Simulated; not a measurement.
# What PBE and r²SCAN cost for Sn2As2Te

The system is a crystal of composition Sn2As2Te. A run at the r²SCAN level (5 atoms, 12×12×12 k mesh) took 2.1 min, on 1 thread of an Intel Xeon Platinum 8259CL (Cascade Lake). Every run below took under five minutes.

Starting cell: 5 atoms, space group R-3m, edges of 9.809 Å, angles of 23.5°, 26.42 Å³ per atom. Relaxation of cell and atoms, run with an electronic-structure code. Settings: plane waves to 420 eV with PAW; a 5×5×5 k mesh; no spin polarisation. PBE took 65 s on 1 thread of an Intel Xeon Platinum 8259CL (Cascade Lake). Result: relaxed volume 26.29 Å³/atom, no gap.

Another cell: 5 atoms, space group R-3m, edges of 8.925 Å, angles of 27.3°, 26.33 Å³ per atom. Single point with forces and stress, computed with an electronic-structure code. Settings: plane waves to 500 eV with PAW; a 12×12×12 k mesh; no spin polarisation. r²SCAN took 2.1 min on 1 thread of an Intel Xeon Platinum 8259CL (Cascade Lake). Result: no gap, pressure −1.6 GPa, largest force 0.294 eV/Å.

The r²SCAN run was launched with `dft run input.yaml --threads 1 --pin off --max-ram 2560MiB --backend cpu --events-out ev --progress --plain --runs-dir out`.

Times are wall-clock times, each measured once on a host shared with other jobs, which makes it rough. The program was a development build of December 2026, and later builds may differ in speed. Results belong to these settings; their convergence is not shown here.
